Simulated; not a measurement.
# What PBE and PBE0 cost for Al2B3

Al2B3 has 5 atoms, and is taken here with a charge of −1 and with spin multiplicity 3, which need not be its ground state. A run at the PBE0-D4/def2-TZVPD level (197 basis functions) finished in 11 s, on 4 threads of an Arm Neoverse V1.

Neighbour distances: Al–Al 2.58 Å, Al–B 2.02 to 2.43 Å, B–B 1.54 to 1.77 Å. Single points, run with an electronic-structure code. Settings: def2-TZVPD (197 functions); unrestricted; no search from other starts. Each one ran with 4 threads of an Arm Neoverse V1.

| Method | Energy (hartree) | Wall time | Notes |
| --- | --- | --- | --- |
| PBE-D4 | −558.94351 | 15 s | started from an earlier run |
| r²SCAN-D4 | −559.21682 | 17 s | started from an earlier run |
| PBE0-D4 | −558.98618 | 11 s |  |

No ratio to PBE-D4 is drawn for r²SCAN-D4 or PBE0-D4, because of different settings or a start from an earlier run. The highest filled level lies above zero in at least one run, where the extra charge is then held only by the finite basis.

The PBE0-D4 run was launched with `dft run in.yaml --threads 4 --pin off --events-out ev --progress --plain --max-ram 4787MiB`.

Each time is the wall time of a single run on a host shared with other jobs, which makes it rough. The program was a development build of December 2026, and later builds may differ in speed. The results hold for the settings shown, and need not be converged.
